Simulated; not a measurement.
# The cost of calculations on Bi2S2O

The system is a crystal of composition Bi2S2O. A relaxation of cell and atoms at the r²SCAN+rVV10 level (10 atoms, 12×12×2 k mesh) needed 95 s, on 4 threads of an Arm Neoverse V1. Every run below took under five minutes.

Starting cell: 10 atoms, space group P6_3/mmc, edges of 3.774, 3.774 and 18.245 Å, angles of 90°, 90° and 120°, 22.50 Å³ per atom. Relaxation of cell and atoms, computed with an electronic-structure code. Settings: plane waves to 500 eV with PAW; a 12×12×2 k mesh; no spin polarisation. r²SCAN+rVV10 took 95 s on 4 threads of an Arm Neoverse V1. Result: relaxed volume 22.77 Å³/atom, gap 0.48 eV.

Starting cell: 10 atoms, space group P6_3/mmc, edges of 3.920, 3.920 and 16.508 Å, angles of 90°, 90° and 120°, 21.97 Å³ per atom. Relaxation of cell and atoms, computed with an electronic-structure code. Settings: plane waves to 420 eV with PAW; a 6×6×2 k mesh; no spin polarisation. PBEsol took 43 s on 4 threads of an Arm Neoverse V1. Result: relaxed volume 22.50 Å³/atom, gap 0.16 eV.

The r²SCAN+rVV10 run was launched with `dft run input.yaml --threads 4 --pin off --max-ram 4608MiB --backend cpu --events-out ev --progress --plain --runs-dir out`.

Times are wall-clock times, each measured once on a host shared with other jobs, which makes it rough. The program was a development build of December 2026, and later builds may differ in speed. Gaps are read on the k mesh, which can miss the band edges. Results belong to these settings; their convergence is not shown here.
